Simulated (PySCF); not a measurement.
# What PBE and CCSD(T) cost for H2F

H2F (SMILES [FH2+]) has 3 atoms, and is taken here with a charge of +1 and with spin multiplicity 1. A run at the CCSD(T)/aug-cc-pVTZ level (92 basis functions) finished in 10 s in PySCF, on 1 thread of an Arm Neoverse N1.

Neighbour distances: F–H 0.97 Å. Single points, computed with PySCF 2.14.0 (with in-house routines).

| Method | Basis | Energy (hartree) | Correlation energy (hartree) | HOMO–LUMO gap (eV) | Wall time | Hardware | Notes |
| --- | --- | --- | --- | --- | --- | --- | --- |
| PBE-D3(BJ) | ma-def2-TZVP (47 functions) | −100.58648 | – | 12.13 | 0.23 s | 1 thread, Intel Xeon Platinum 8581C (Emerald Rapids) | density fitting |
| r²SCAN-D3(BJ) | ma-def2-TZVP (47 functions) | −100.64009 | – | 13.75 | 0.49 s | 1 thread, Intel Xeon Platinum 8581C (Emerald Rapids) | density fitting |
| HF | aug-cc-pVTZ (92 functions) | −100.25589 | – | 24.97 | 0.18 s | 1 thread, Arm Neoverse N1 | density fitting |
| B3LYP-D3(BJ) | ma-def2-TZVP (47 functions) | −100.68413 | – | 14.80 | 0.24 s | 1 thread, Intel Xeon Platinum 8581C (Emerald Rapids) | density fitting |
| HSE06 | ma-def2-TZVP (47 functions) | −100.59636 | – | 14.90 | 0.32 s | 1 thread, Intel Xeon Platinum 8581C (Emerald Rapids) | density fitting |
| PBE0-D3(BJ) | aug-cc-pVTZ (92 functions) | −100.58602 | – | 15.70 | 0.32 s | 1 thread, Intel Xeon Platinum 8581C (Emerald Rapids) | density fitting |
| MP2 | aug-cc-pVTZ (92 functions) | −100.53297 | −0.27707 | – | 0.95 s | 1 thread, Arm Neoverse N1 | 1 frozen orbital |
| CCSD(T) | aug-cc-pVTZ (92 functions) | −100.54333 | −0.28744 | – | 10 s | 1 thread, Arm Neoverse N1 | 1 frozen orbital |

No ratio to PBE-D3(BJ)/ma-def2-TZVP is drawn for the higher levels, because of different hardware or settings or a very short run. MP2/aug-cc-pVTZ gives 96 % of the correlation energy of CCSD(T)/aug-cc-pVTZ.

Times are wall-clock times, each measured once on a shared host, where other jobs can slow it. Results belong to these settings; their convergence is not shown here.
